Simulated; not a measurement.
# How long does PBE0 take for B5P5?

B5P5 has 10 atoms, and is taken here as neutral and with spin multiplicity 1. A run at the PBE0-D4/def2-TZVP level (340 basis functions) took 13 s, on 4 threads of an Arm Neoverse V2, building on an earlier run.

Neighbour distances: P–P 2.27 to 2.32 Å, B–P 1.90 to 2.24 Å, B–B 1.65 to 1.98 Å. Single points, run with an electronic-structure code. Settings: def2-TZVP (340 functions); no search from other starts; started from an earlier run. Each one ran with 4 threads of an Arm Neoverse V2.

| Method | Energy (hartree) | HOMO–LUMO gap (eV) | Dipole (D) | Wall time | Notes |
| --- | --- | --- | --- | --- | --- |
| PBE-D4 | −1830.16464 | 1.78 | 0.43 | 8.0 s | also forces |
| r²SCAN-D4 | −1830.89191 | 2.01 | – | 13 s |  |
| PBE0-D4 | −1830.30529 | 3.32 | – | 13 s |  |

No ratio to PBE-D4 is drawn for r²SCAN-D4 or PBE0-D4, since the runs differ in settings.

The PBE0-D4 run was launched with `dft run in.yaml --threads 4 --pin off --events-out ev --progress --plain --max-ram 6963MiB`.

Times are wall-clock times, each measured once on a host shared with other jobs, which makes it rough. The times of the program are those of a development build of December 2026. The results hold for the settings shown, and need not be converged.
